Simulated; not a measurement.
The cost of calculations on CH9N3Zr

CH9N3Zr (SMILES [CH3][Zr]([NH2])([NH2])[NH2]) has 14 atoms, and is taken here as neutral and with spin multiplicity 1. A run at the CCSD(T)/def2-TZVPP level (306 basis functions) took 24 min, on 4 threads of an Arm Neoverse V2.

Neighbour distances: Zr–N 2.04 Å, Zr–C 2.25 Å, N–H 1.01 Å, C–H 1.10 Å. Single points, run with an electronic-structure code. Settings: core potential. Each one ran with 4 threads of an Arm Neoverse V2.

Method      Basis                       Energy (hartree)  Correlation energy (hartree)  HOMO–LUMO gap (eV)  Dipole (D)  Wall time  Notes
LDA         def2-TZVPP (306 functions)  −253.17229        –                             4.35                –           1.7 s
revPBE-D4   def2-TZVPP (306 functions)  −255.05006        –                             4.45                –           2.8 s
B97M-V      def2-TZVPP (306 functions)  −255.03108        –                             5.02                –           14 s
r²SCAN-D4   def2-TZVPP (306 functions)  −254.95616        –                             4.94                1.25        7.0 s      also forces
HSE06-D4    def2-TZVPP (306 functions)  −254.78249        –                             5.89                –           4.4 s
PBE0-D4     def2-TZVPP (306 functions)  −254.79564        –                             6.63                –           3.8 s
r²SCANh-D4  def2-TZVPP (306 functions)  −254.92821        –                             5.77                –           7.0 s
PBE-QIDH    def2-TZVPP (306 functions)  −254.70159        –                             –                   –           8.5 s      4 frozen orbitals
MP2         def2-QZVPP (579 functions)  −254.51339        −1.30310                      –                   –           30 s       4 frozen orbitals
RPA@PBE     def2-TZVPP (306 functions)  −255.01680        −1.89112                      –                   –           9.5 s      4 frozen orbitals
CCSD(T)     def2-TZVPP (306 functions)  −254.47348        −1.27787                      –                   –           24 min     4 frozen orbitals

With matching settings and hardware, PBE-QIDH/def2-TZVPP took about 5.0 times as long as LDA/def2-TZVPP, RPA@PBE/def2-TZVPP about 5.6 times and CCSD(T)/def2-TZVPP about 830 times. No ratio to LDA/def2-TZVPP is drawn for r²SCAN-D4/def2-TZVPP or MP2/def2-QZVPP, since the runs differ in settings.

The CCSD(T)/def2-TZVPP run was launched with:
    dft run in.yaml --threads 4 --pin off --events-out ev --progress --plain --max-ram 11315MiB

Times are wall-clock times, each measured once on a shared host, where other jobs can slow it. The times of the program are those of a development build of December 2026. Unless noted, its times include a search for a lower state from other starts. The results hold for the settings shown, and need not be converged.
